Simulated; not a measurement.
# The cost of calculations on K2HgS2

The system is a crystal of composition K2HgS2. A run at the r²SCAN level (20 atoms, 3×4×4 k mesh) needed 3.4 min, on 1 thread of an Arm Neoverse V2.

Cell: 20 atoms, space group Pbcm, edges of 10.827, 8.063 and 7.092 Å, angles of 90°, 30.96 Å³ per atom. Single points with forces and stress, run with an electronic-structure code. Settings: no spin polarisation.

| Method | Basis | k mesh | Gap (eV) | Pressure (GPa) | Largest force (eV/Å) | Wall time | Hardware | Notes |
| --- | --- | --- | --- | --- | --- | --- | --- | --- |
| PBE | PAW, 420 eV | 2×2×4 | 2.17 | 0.8 | 0.099 | 25 s | 4 threads, Arm Neoverse V1 |  |
| r²SCAN | PAW, 500 eV | 3×4×4 | 2.52 | −0.2 | 0.090 | 3.4 min | 1 thread, Arm Neoverse V2 | also populations and field gradients |

No ratio is drawn from the two times, since the runs differ in hardware and settings.

The r²SCAN run was launched with `dft run input.yaml --threads 1 --pin off --max-ram 2560MiB --backend cpu --events-out ev --progress --plain --runs-dir out`.

Times are wall-clock times, each measured once on a host shared with other jobs, which makes it rough. The program was a development build of December 2026, and later builds may differ in speed. Gaps are read on the k mesh, which can miss the band edges. The results hold for the settings shown, and need not be converged.
